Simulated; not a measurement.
# How long does PBE0 take for CH5Al2F?

CH5Al2F (SMILES [F][AlH][CH2][AlH2]) has 9 atoms, and is taken here as neutral and with spin multiplicity 3, which need not be its ground state. A run at the PBE0/def2-TZVPD level (208 basis functions) needed 41 s, on 1 thread of an Arm Neoverse V1. Every run below took under a minute.

Neighbour distances: Al–F 1.67 Å, Al–C 1.93 to 1.94 Å, Al–H 1.58 to 1.59 Å, C–H 1.11 Å. Single point, computed with an electronic-structure code. Settings: def2-TZVPD (208 functions); unrestricted. PBE0 took 41 s on 1 thread of an Arm Neoverse V1. Result: energy −625.40574 hartree.

Neighbour distances: Al–F 1.67 Å, Al–C 1.93 to 1.94 Å, Al–H 1.58 to 1.59 Å, C–H 1.11 Å. Single point, run with an electronic-structure code. Settings: def2-SVP (89 functions); unrestricted; no search from other starts. r²SCAN-D4 took 9.0 s on 1 thread of an Arm Neoverse V1. Result: energy −625.32872 hartree.

The PBE0/def2-TZVPD run was launched with `dft run input.yaml --threads 1 --pin off --max-ram 2610MiB --events-out events.jsonl --progress --plain --runs-dir runs`.

Each time is the wall time of a single run on a shared host, where other jobs can slow it. The times of the program are those of a development build of December 2026. Unless noted, its times include a search for a lower state from other starts. The results hold for the settings shown, and need not be converged.
